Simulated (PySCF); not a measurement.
# The cost of calculations on Eu2H2O3

Eu2H2O3 has 7 atoms, and is taken here as neutral and with spin multiplicity 1. A run at the CAM-B3LYP level (114 basis functions) needed 10 s in PySCF, on 2 threads of an Arm Neoverse V2, building on an earlier run. Every run below took under a minute.

Neighbour distances: Eu–Eu 4.33 Å, Eu–O 2.19 Å, O–H 0.97 Å. Single points with forces, run with PySCF 2.14.0. Settings: Eu lcecp-0-SVP with ECP53, O def2-SVP, H def2-SVP (114 functions); density fitting; 7 f electrons in the core, outside the multiplicity; started from an earlier run. Each run used 2 threads of an Arm Neoverse V2.

| Method | Energy (hartree) | HOMO–LUMO gap (eV) | Dipole (D) | Wall time |
| --- | --- | --- | --- | --- |
| BP86 | −285.72768 | 2.80 | 6.59 | 7.5 s |
| HF | −283.70198 | 9.13 | 8.31 | 4.4 s |
| CAM-B3LYP | −285.47017 | 6.30 | 7.23 | 10 s |
| TPSSh | −285.60292 | 3.47 | 7.04 | 9.5 s |

No ratio to BP86 is drawn for CAM-B3LYP or TPSSh, because of a start from an earlier run.

The CAM-B3LYP run was launched with `OMP_NUM_THREADS=2 python run.py`.

Each time is the wall time of a single run on a shared host, where other jobs can slow it. The results hold for the settings shown, and need not be converged.
